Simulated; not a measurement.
# What PBE and PBE0 cost for C11H21AgS

C11H21AgS has 34 atoms, and is taken here with a charge of −1 and with spin multiplicity 2. A run at the PBE0-D4/def2-SVP level (308 basis functions) took 37 s, on 6 threads of an Arm Neoverse N1.

Neighbour distances: Ag–S 2.34 Å, C–S 1.84 Å, C–C 1.35 to 1.54 Å, C–H 1.10 to 1.12 Å. Single points, run with an electronic-structure code. Settings: def2-SVP (308 functions); unrestricted; no search from other starts; core potential. Each run used 6 threads of an Arm Neoverse N1.

| Method | Energy (hartree) | Wall time | Notes |
| --- | --- | --- | --- |
| PBE-D4 | −975.82444 | 22 s | started from an earlier run |
| PBE0-D4 | −975.91958 | 37 s |  |

No ratio is drawn from the two times, since the runs differ in settings. The highest filled level lies above zero in at least one run, where the extra charge is then held only by the finite basis.

The PBE0-D4 run was launched with `dft run in.yaml --threads 6 --pin off --events-out ev --progress --plain --max-ram 7833MiB`.

Times are wall-clock times, each measured once on a host shared with other jobs, which makes it rough. The program was a development build of December 2026, and later builds may differ in speed. Results belong to these settings; their convergence is not shown here.
